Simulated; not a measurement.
# The cost of calculations on C2H4AlO

C2H4AlO has 8 atoms, and is taken here as neutral and with spin multiplicity 2. A run at the r²SCAN-D4/def2-SVP level (80 basis functions) took 4.8 s, on 2 threads of an Intel Xeon at 2.5 GHz (Skylake/Cascade Lake). Every run below took under ten seconds.

Neighbour distances include: Al–O 2.33 Å, Al–C 1.96 to 2.05 Å, C–O 1.26 to 1.38 Å, Al–H 1.55 Å. No bond of normal length joins C2H2AlO, H and H, which come within 0.83 Å. Single points, computed with an electronic-structure code. Settings: unrestricted. Each one ran with 2 threads of an Intel Xeon at 2.5 GHz (Skylake/Cascade Lake).
- r²SCAN-D4 (def2-SVP, 80 functions; no search from other starts): 4.8 s; energy −395.69261 hartree
- HF (STO-3G, 28 functions): 0.72 s; energy −389.72399 hartree

No ratio is drawn from the two times, since the runs differ in settings. ⟨S²⟩ of the unrestricted determinant reaches 1.31, against 0.75 for a pure spin state.

The r²SCAN-D4/def2-SVP run was launched with `dft run input.yaml --threads 2 --pin off --max-ram 4350MiB --events-out events.jsonl --progress --plain --runs-dir runs`.

Each time is the wall time of a single run on a host shared with other jobs, which makes it rough. The times of the program are those of a development build of December 2026. Unless noted, its times include a search for a lower state from other starts. The results hold for the settings shown, and need not be converged.
